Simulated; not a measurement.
LaO2 at 3 levels of theory: results, times and hardware

The system is a crystal of composition LaO2. A run at the HSE06 level (3 atoms, 6×6×6 k mesh) needed 27 s, on 2 threads of an Arm Neoverse V2. Every run below took under a minute.

Cell: 3 atoms, space group Fm-3m, edges of 4.072 Å, angles of 60°, 15.92 Å³ per atom. Single points with forces and stress, computed with an electronic-structure code. Settings: no spin polarisation. Each run used 2 threads of an Arm Neoverse V2.

Method  Basis        k mesh    Gap (eV)  Pressure (GPa)  Wall time  Notes
PBE     PAW, 420 eV  10×10×10  none      0.0             1.1 s
r²SCAN  PAW, 500 eV  10×10×10  none      −1.2            3.6 s      also populations and fields on a grid
HSE06   PAW, 420 eV  6×6×6     none      −2.4            27 s       also populations and fields on a grid

No ratio to PBE is drawn for r²SCAN or HSE06, since the runs differ in settings.

The HSE06 run was launched with:
    dft run input.yaml --threads 2 --pin off --max-ram 2662MiB --backend cpu --events-out ev --progress --plain --runs-dir out

Each time is the wall time of a single run on a host shared with other jobs, which makes it rough. The times of the program are those of a development build of December 2026. The results hold for the settings shown, and need not be converged.
